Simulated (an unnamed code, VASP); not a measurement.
# The cost of calculations on Ga2SbP3

The system is a crystal of composition Ga2SbP3. A relaxation of cell and atoms at the r²SCAN+rVV10 level (6 atoms, 8×8×8 k mesh) took 5.0 min in the unnamed code, on 2 threads of an AMD EPYC 7R13 (Zen 3).

Starting cell: 6 atoms, space group Imm2, edges of 7.611 Å, angles of 150.7°, 47.4° and 143.6°, 21.29 Å³ per atom. Relaxation of cell and atoms, computed with the unnamed code. Further output: fields on a grid. Settings: plane waves to 500 eV with PAW; an 8×8×8 k mesh; no spin polarisation. r²SCAN+rVV10 took 5.0 min on 2 threads of an AMD EPYC 7R13 (Zen 3). Result: relaxed volume 21.74 Å³/atom, no gap.

The cell is the same as at the start above. Single point with forces and stress, run with VASP 6.6.1. Settings: plane waves to 520 eV with PAW (Ga_d, P, Sb); a 6×6×6 k mesh; no spin polarisation; PBEsol. Result: no gap, pressure 0.1 GPa, largest force 0.062 eV/Å.

The r²SCAN+rVV10 run was launched with `dft run input.yaml --threads 2 --pin off --max-ram 29491MiB --backend cpu --events-out ev --progress --plain --runs-dir out`.

Times are wall-clock times, each measured once on a host shared with other jobs, which makes it rough. The times of the unnamed code are those of a development build of December 2026. Results belong to these settings; their convergence is not shown here.
